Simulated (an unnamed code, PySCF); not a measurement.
# How long does CCSD(T) take for SiHCl?

SiHCl has 3 atoms, and is taken here with a charge of −1 and with spin multiplicity 2.

Neighbour distances: Si–Cl 2.26 Å, Si–H 1.56 Å. Single points, run with the unnamed code. Settings: def2-TZVPP (98 functions); unrestricted. Each one ran with 1 thread of an Intel Xeon Platinum 8488C (Sapphire Rapids).

| Method | Energy (hartree) | Correlation energy (hartree) | Wall time | Notes |
| --- | --- | --- | --- | --- |
| BLYP | −750.33699 | – | 1.2 s |  |
| PBE | −750.00462 | – | 1.2 s |  |
| r²SCAN | −750.28474 | – | 2.9 s |  |
| HF | −749.05346 | – | 0.94 s |  |
| B3LYP | −750.38039 | – | 1.7 s |  |
| PBE0-D4 | −750.07038 | – | 1.6 s |  |
| ωB97M-V | −750.29350 | – | 4.8 s |  |
| B2PLYP | −750.08755 | – | 2.8 s | 10 frozen orbitals |
| MP2 | −749.35084 | −0.29737 | 1.0 s | 10 frozen orbitals |
| RPA@PBE | −749.56013 | −0.53283 | 1.7 s | 10 frozen orbitals |
| CCSD(T) | −749.40000 | −0.34653 | 5.1 s | 10 frozen orbitals |

No ratio to PBE is drawn for the higher levels, because of different settings or searches for a lower state. MP2 gives 86 % of the correlation energy of CCSD(T).

Another geometry was used too. Neighbour distances: Si–Cl 2.28 Å, Si–H 1.56 Å. Single points, run with PySCF 2.14.0 (with in-house routines). Settings: unrestricted. Hardware for each run: 1 thread of an Intel Xeon at 2.8 GHz.

| Method | Basis | Energy (hartree) | Correlation energy (hartree) | Notes |
| --- | --- | --- | --- | --- |
| HF | jun-cc-pV(T+d)Z (110 functions) | −749.07283 | – | density fitting |
| ωB97X-D3(BJ) | ma-def2-TZVP (88 functions) | −750.37037 | – | density fitting |
| MP2 | jun-cc-pV(T+d)Z (110 functions) | −749.37343 | −0.30055 | 10 frozen orbitals |
| CCSD(T) | jun-cc-pV(T+d)Z (110 functions) | −749.42314 | −0.35026 | 10 frozen orbitals |

MP2/jun-cc-pV(T+d)Z gives 86 % of the correlation energy of CCSD(T)/jun-cc-pV(T+d)Z.

The CCSD(T)/def2-TZVPP run was launched with `dft run job.yaml --threads 1 --pin off --max-ram 3480MiB --events-out events.jsonl --progress --plain --runs-dir runs`.

Times are wall-clock times, each measured once on a host shared with other jobs, which makes it rough. The unnamed code was a development build of December 2026, and later builds may differ in speed. Unless noted, its times include a search for a lower state from other starts. Results belong to these settings; their convergence is not shown here.
